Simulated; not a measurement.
# La32N31: results and run times by method

The system is a supercell of composition La32N31. A run at the HSE06 level (63 atoms, 1×1×1 shifted k mesh) finished in 55 s, on one NVIDIA GB200 GPU and 8 threads of an Arm Neoverse V2. Every run below took under a minute.

Cell: 63 atoms, edges of 10.504 Å, angles of 90°, 18.40 Å³ per atom. Single point with forces, populations and analysis of states, computed with an electronic-structure code. Settings: plane waves to 420 eV with PAW; a 1×1×1 shifted k mesh; spin-polarised; symmetry off. HSE06 took 55 s on one NVIDIA GB200 GPU and 8 threads of an Arm Neoverse V2. Result: gap 0.50 eV, largest force 0.119 eV/Å, net moment 1.00 μB.

At one k point in this cell, the results of HSE06 may be off.

Starting cell: 63 atoms, edges of 10.504 Å, angles of 90°, 18.40 Å³ per atom. Its atoms' positions may differ from those above. Relaxation of the atoms, computed with an electronic-structure code. Further output: populations. Settings: plane waves to 420 eV with PAW; a 1×1×1 shifted k mesh; spin-polarised; symmetry off. PBEsol took 14 s on one NVIDIA GB200 GPU and 8 threads of an Arm Neoverse V2. Result: gap 0.22 eV, net moment 1.00 μB.

The HSE06 run was launched with `dft run in.yaml --threads 8 --pin off --max-ram 118750MiB --runs-dir r --events-out ev --progress --plain --backend cuda --devices 0, --max-vram 170GiB`.

Times are wall-clock times, each measured once on a shared host, where other jobs can slow it. Other jobs may have used the GPU too. The program was a development build of December 2026, and later builds may differ in speed. With spin, its times can include a search for a lower state. Gaps lie between the cell's highest filled and lowest empty level on the k mesh. Results belong to these settings; their convergence is not shown here.
